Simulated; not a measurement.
# TaSi: results and run times by method

TaSi has 2 atoms, and is taken here as neutral and with spin multiplicity 6, which need not be its ground state. A run at the CCSDT(Q)/def2-TZVPP level (98 basis functions) needed 32 s, on one NVIDIA H100 GPU and 2 threads of an AMD EPYC 7R13 (Zen 3).

Neighbour distances: Ta–Si 2.34 Å. Single points, computed with an electronic-structure code. Settings: core potential.

| Method | Basis | Energy (hartree) | Correlation energy (hartree) | Wall time | Hardware | Notes |
| --- | --- | --- | --- | --- | --- | --- |
| PBE | def2-TZVPP (98 functions) | −346.19867 | – | 22 s | 1 × NVIDIA H100 + 2 threads, AMD EPYC 7R13 (Zen 3) | unrestricted |
| revPBE | def2-TZVPP (98 functions) | −346.32485 | – | 16 s | 1 × NVIDIA H100 + 2 threads, AMD EPYC 7R13 (Zen 3) | unrestricted |
| r²SCAN | def2-TZVPP (98 functions) | −346.31281 | – | 8.5 s | 1 × NVIDIA H100 + 2 threads, AMD EPYC 7R13 (Zen 3) | unrestricted |
| HF | def2-TZVPP (98 functions) | −345.18401 | – | 17 s | 1 thread, AMD EPYC 7R13 (Zen 3) | unrestricted |
| B3LYP | def2-TZVPP (98 functions) | −346.34228 | – | 4.8 s | 1 × NVIDIA H100 + 2 threads, AMD EPYC 7R13 (Zen 3) | unrestricted |
| PBE0 | def2-TZVPP (98 functions) | −346.17842 | – | 7.0 s | 1 × NVIDIA H100 + 2 threads, AMD EPYC 7R13 (Zen 3) | unrestricted |
| ωB97M-V | def2-TZVPP (98 functions) | −346.19391 | – | 9.0 s | 1 × NVIDIA H100 + 2 threads, AMD EPYC 7R13 (Zen 3) | unrestricted |
| B2PLYP | def2-TZVPP (98 functions) | −345.99600 | – | 3.7 s | 1 × NVIDIA H100 + 2 threads, AMD EPYC 7R13 (Zen 3) | 9 frozen orbitals; unrestricted |
| MP2 | def2-SVP (50 functions) | −345.34849 | −0.28533 | 10 s | 1 thread, Arm Neoverse V1 | no frozen orbitals; restricted open-shell |
| RPA@PBE | def2-TZVPP (98 functions) | −345.51520 | −0.36242 | 13 s | 1 × NVIDIA H100 + 2 threads, AMD EPYC 7R13 (Zen 3) | 9 frozen orbitals; unrestricted |
| CCSD(T) | def2-TZVPP (98 functions) | −345.39052 | −0.20751 | 34 s | 1 × NVIDIA H100 + 2 threads, AMD EPYC 7R13 (Zen 3) | 9 frozen orbitals; unrestricted |
| CCSDT | def2-SVP (50 functions) | −345.24346 | −0.17288 | 67 s | 1 thread, Arm Neoverse V1 | 9 frozen orbitals; unrestricted |
| CCSDT(Q) | def2-TZVPP (98 functions) | −345.39445 | −0.21144 | 32 s | 1 × NVIDIA H100 + 2 threads, AMD EPYC 7R13 (Zen 3) | 9 frozen orbitals; unrestricted |

No ratio to PBE/def2-TZVPP is drawn for the higher levels, because of different hardware or settings or searches for a lower state. Some correlated runs don't start from the lowest Hartree–Fock determinant. ⟨S²⟩ of the unrestricted determinant reaches 9.11, against 8.75 for a pure spin state. CCSDT(Q)/def2-TZVPP lies 3.93 millihartree below CCSD(T)/def2-TZVPP. The T1 diagnostic reaches 0.088, so coupled cluster is less dependable here than usual.

The CCSDT(Q)/def2-TZVPP run was launched with `dft run in.yaml --threads 2 --pin off --events-out ev --progress --plain --max-ram 24576MiB --backend cuda --devices 0, --max-vram 18GiB`.

Times are wall-clock times, each measured once on a host shared with other jobs, which makes it rough. Other jobs may have used the GPU too. The times of the program are those of a development build of December 2026. Unless noted, its times include a search for a lower state from other starts. Results belong to these settings; their convergence is not shown here.
